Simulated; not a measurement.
# The cost of calculations on BSi64O

The system is a supercell of composition BSi64O with a charge of +1 per cell. A run at the HSE06 level (66 atoms, 2×2×2 shifted k mesh) took 19 min, on 8 threads of an Intel Xeon 6975P-C (Granite Rapids).

Cell: 66 atoms, edges of 10.862 Å, angles of 90°, 19.42 Å³ per atom. Single points with forces and field gradients, run with an electronic-structure code. Settings: plane waves to 420 eV with PAW; a 2×2×2 shifted k mesh; no spin polarisation; symmetry off. Hardware for each run: 8 threads of an Intel Xeon 6975P-C (Granite Rapids).
- LDA: 17 s; gap 0.87 eV, largest force 0.271 eV/Å
- HSE06: 19 min; gap 1.50 eV, largest force 0.356 eV/Å

On like hardware and at like settings, HSE06 took about 67 times as long as LDA. The gap is 0.63 eV wider with HSE06 than with LDA.

The HSE06 run was launched with `dft run input.yaml --threads 8 --pin off --max-ram 24576MiB --backend cpu --events-out ev --progress --plain --runs-dir out`.

Each time is the wall time of a single run on a shared host, where other jobs can slow it. The times of the program are those of a development build of December 2026. Gaps lie between the cell's highest filled and lowest empty level on the k mesh. The results hold for the settings shown, and need not be converged.
